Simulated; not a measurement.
# Timings for Cu2O2: PBE, RPA@PBE and more

Cu2O2 has 4 atoms, and is taken here as neutral and with spin multiplicity 5, which need not be its ground state. A run at the RPA@PBE/def2-TZVP level (152 basis functions) finished in 5.5 s, on 4 threads of an Arm Neoverse V2, building on an earlier run.

Neighbour distances: Cu–Cu 2.71 Å, Cu–O 1.82 to 1.91 Å. Single points, computed with an electronic-structure code. Settings: def2-TZVP (152 functions); unrestricted; no search from other starts; started from an earlier run. Each one ran with 4 threads of an Arm Neoverse V2.

| Method | Energy (hartree) | Correlation energy (hartree) | Wall time | Notes |
| --- | --- | --- | --- | --- |
| BLYP-D4 | −3431.63071 | – | 3.7 s |  |
| PBE-D4 | −3430.80071 | – | 3.4 s |  |
| r²SCAN-D4 | −3431.33583 | – | 20 s |  |
| HF | −3427.56786 | – | 4.1 s |  |
| B3LYP-D4 | −3431.50198 | – | 7.5 s |  |
| LC-ωPBE | −3430.85044 | – | 11 s |  |
| PBE0-D4 | −3430.74557 | – | 5.5 s |  |
| RPA@PBE | −3429.13693 | −1.88111 | 5.5 s | 20 frozen orbitals |

No ratio to PBE-D4 is drawn for the higher levels, because of a start from an earlier run. ⟨S²⟩ of the unrestricted determinant reaches 6.33, against 6.00 for a pure spin state.

The RPA@PBE run was launched with `dft run in.yaml --threads 4 --pin off --events-out ev --progress --plain --max-ram 3916MiB`.

Times are wall-clock times, each measured once on a shared host, where other jobs can slow it. The times of the program are those of a development build of December 2026. Results belong to these settings; their convergence is not shown here.
